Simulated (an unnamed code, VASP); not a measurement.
# Timings for Sr3CdO4: PBE, HSE06 and more

The system is a crystal of composition Sr3CdO4. A run at the HSE06 level (8 atoms, 4×4×4 k mesh) took 66 s in the unnamed code, on 4 threads of an Arm Neoverse V1.

Cell: 8 atoms, space group Pm-3m, edges of 5.053 Å, angles of 90°, 16.13 Å³ per atom. Single points with forces and stress, run with the unnamed code. Settings: no spin polarisation.

| Method | Basis | k mesh | Gap (eV) | Pressure (GPa) | Wall time | Hardware | Notes |
| --- | --- | --- | --- | --- | --- | --- | --- |
| PBE | PAW, 420 eV | 6×6×6 | 0.65 | 2.5 | 5.2 s | 4 threads, Arm Neoverse V1 | also bands on a path and fields on a grid |
| r²SCAN | PAW, 500 eV | 4×4×4 | 1.15 | 0.0 | 6.0 s | 2 threads, Arm Neoverse V1 |  |
| HSE06 | PAW, 420 eV | 4×4×4 | 1.85 | −0.3 | 66 s | 4 threads, Arm Neoverse V1 | also bands on a path |
| PBE0 | PAW, 420 eV | 4×4×4 | 2.52 | −0.4 | 66 s | 4 threads, Arm Neoverse V1 | also bands on a path |

No ratio to PBE is drawn for r²SCAN, HSE06 or PBE0, since the runs differ in hardware or settings.

Starting cell: 8 atoms, space group Pm-3m, edges of 5.021 Å, angles of 90°, 15.82 Å³ per atom. Relaxation of cell and atoms, run with VASP 6.6.1. Settings: plane waves to 660 eV with PAW (Cd, O, Sr_sv); a 6×6×6 k mesh; no spin polarisation; r²SCAN+rVV10. Result: relaxed volume 16.05 Å³/atom, gap 1.11 eV.

r²SCAN+rVV10 includes a first relaxation with PBE.

The HSE06 run was launched with `dft run input.yaml --threads 4 --pin off --max-ram 5529MiB --backend cpu --events-out ev --progress --plain --runs-dir out`.

Each time is the wall time of a single run on a shared host, where other jobs can slow it. The times of the unnamed code are those of a development build of December 2026. Gaps are read on the k mesh, which can miss the band edges. The results hold for the settings shown, and need not be converged.
